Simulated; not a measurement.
# How long does r²SCAN take for AlSi2ClF?

AlSi2ClF (SMILES [F][Al]([Cl])[Si]#[Si+]) has 5 atoms, and is taken here with a charge of +1 and with spin multiplicity 3, which need not be its ground state. A run at the r²SCAN-D4/def2-SVP level (86 basis functions) took 6.9 s, on 1 thread of an AMD EPYC 7R43 (Zen 3). Every run below took under ten seconds.

Neighbour distances: Al–Cl 2.00 Å, Si–Si 2.23 Å, Al–Si 2.48 Å, Al–F 1.66 Å. Single points, run with an electronic-structure code. Settings: unrestricted. Each run used 1 thread of an AMD EPYC 7R43 (Zen 3).

| Method | Basis | Energy (hartree) | Wall time | Notes |
| --- | --- | --- | --- | --- |
| r²SCAN-D4 | def2-SVP (86 functions) | −1380.58563 | 6.9 s | no search from other starts |
| HF | STO-3G (41 functions) | −1362.70247 | 3.3 s |  |

No cost ratio is given, since the runs differ in settings.

The r²SCAN-D4/def2-SVP run was launched with `dft run input.yaml --threads 1 --pin off --max-ram 2610MiB --events-out events.jsonl --progress --plain --runs-dir runs`.

Times are wall-clock times, each measured once on a shared host, where other jobs can slow it. The program was a development build of December 2026, and later builds may differ in speed. Unless noted, its times include a search for a lower state from other starts. The results hold for the settings shown, and need not be converged.
